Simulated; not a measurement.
# How long does PBE0 take for C3H8Cl3GeN?

C3H8Cl3GeN has 16 atoms, and is taken here with a charge of −1 and with spin multiplicity 2. A run at the PBE0-D4/def2-SVP level (182 basis functions) finished in 16 s, on 4 threads of an Intel Xeon at 2.5 GHz.

Neighbour distances include: Ge–Cl 2.16 to 2.18 Å, Ge–N 1.82 Å, C–N 1.46 to 1.47 Å, C–C 1.53 Å. Single points, computed with an electronic-structure code. Settings: def2-SVP (182 functions); unrestricted; no search from other starts. Each run used 4 threads of an Intel Xeon at 2.5 GHz.

| Method | Energy (hartree) | Wall time | Notes |
| --- | --- | --- | --- |
| PBE-D4 | −3629.70044 | 8.5 s | started from an earlier run |
| PBE0-D4 | −3629.89356 | 16 s |  |
| ωB97M-V | −3630.52412 | 35 s | started from an earlier run |

No ratio to PBE-D4 is drawn for PBE0-D4 or ωB97M-V, because of different settings or a start from an earlier run. The highest filled level lies above zero in at least one run, where the extra charge is then held only by the finite basis.

The PBE0-D4 run was launched with `dft run in.yaml --threads 4 --pin off --events-out ev --progress --plain --max-ram 4787MiB`.

Times are wall-clock times, each measured once on a host shared with other jobs, which makes it rough. The times of the program are those of a development build of December 2026. Results belong to these settings; their convergence is not shown here.
